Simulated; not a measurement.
# C4H3N: results and run times by method

C4H3N has 8 atoms, and is taken here as neutral and with spin multiplicity 1. A run at the CCSD(T)/def2-TZVPP level (197 basis functions) took 72 s, on 2 threads of an Intel Xeon Platinum 8259CL (Cascade Lake). Every run below took under five minutes.

Neighbour distances: C–N 1.24 Å, C–C 1.29 to 1.46 Å, N–H 1.02 Å, C–H 1.08 Å. Single points, computed with an electronic-structure code. Settings: def2-TZVPP (197 functions). Hardware for each run: 2 threads of an Intel Xeon Platinum 8259CL (Cascade Lake).

| Method | Energy (hartree) | Correlation energy (hartree) | HOMO–LUMO gap (eV) | Wall time | Notes |
| --- | --- | --- | --- | --- | --- |
| PBE-D4 | −208.64148 | – | – | 2.0 s |  |
| r²SCAN-D4 | −208.76977 | – | – | 5.5 s |  |
| B3LYP-D4 | −208.90314 | – | – | 3.8 s |  |
| PBE0-D4 | −208.64399 | – | 4.70 | 3.5 s |  |
| ωB97M-V | −208.81273 | – | – | 11 s |  |
| CCSD(T) | −208.43426 | −0.86425 | – | 72 s | 5 frozen orbitals |

With matching settings and hardware, r²SCAN-D4 took about 2.7 times as long as PBE-D4, ωB97M-V about 5.5 times and CCSD(T) about 36 times.

The CCSD(T) run was launched with `dft run in.yaml --threads 2 --pin off --events-out ev --progress --plain --max-ram 4352MiB`.

Times are wall-clock times, each measured once on a shared host, where other jobs can slow it. The program was a development build of December 2026, and later builds may differ in speed. Unless noted, its times include a search for a lower state from other starts. Results belong to these settings; their convergence is not shown here.
